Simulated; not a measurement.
# The cost of calculations on GeH4SO

GeH4SO (SMILES [OH][GeH2][SH]) has 7 atoms, and is taken here as neutral and with spin multiplicity 3, which need not be its ground state. A run at the PBE0/def2-TZVPD level (176 basis functions) needed 25 s, on 2 threads of an Intel Xeon Platinum 8259CL (Cascade Lake). Every run below took under a minute.

Neighbour distances include: Ge–S 2.23 Å, Ge–O 1.78 Å, Ge–H 1.53 to 1.54 Å, S–H 1.34 Å. Single point, computed with an electronic-structure code. Settings: def2-TZVPD (176 functions); unrestricted. PBE0 took 25 s on 2 threads of an Intel Xeon Platinum 8259CL (Cascade Lake). Result: energy −2552.23455 hartree.

Another geometry was used too. Neighbour distances include: Ge–S 2.19 Å, Ge–O 1.75 Å, Ge–H 1.52 Å, S–H 1.32 Å. Single point, computed with an electronic-structure code. Settings: def2-SVP (84 functions); unrestricted; no search from other starts. r²SCAN-D4 took 2.4 s on 2 threads of an Intel Xeon Platinum 8259CL (Cascade Lake). Result: energy −2552.13321 hartree.

The PBE0/def2-TZVPD run was launched with `dft run input.yaml --threads 2 --pin off --max-ram 4350MiB --events-out events.jsonl --progress --plain --runs-dir runs`.

Each time is the wall time of a single run on a shared host, where other jobs can slow it. The times of the program are those of a development build of December 2026. Unless noted, its times include a search for a lower state from other starts. Results belong to these settings; their convergence is not shown here.
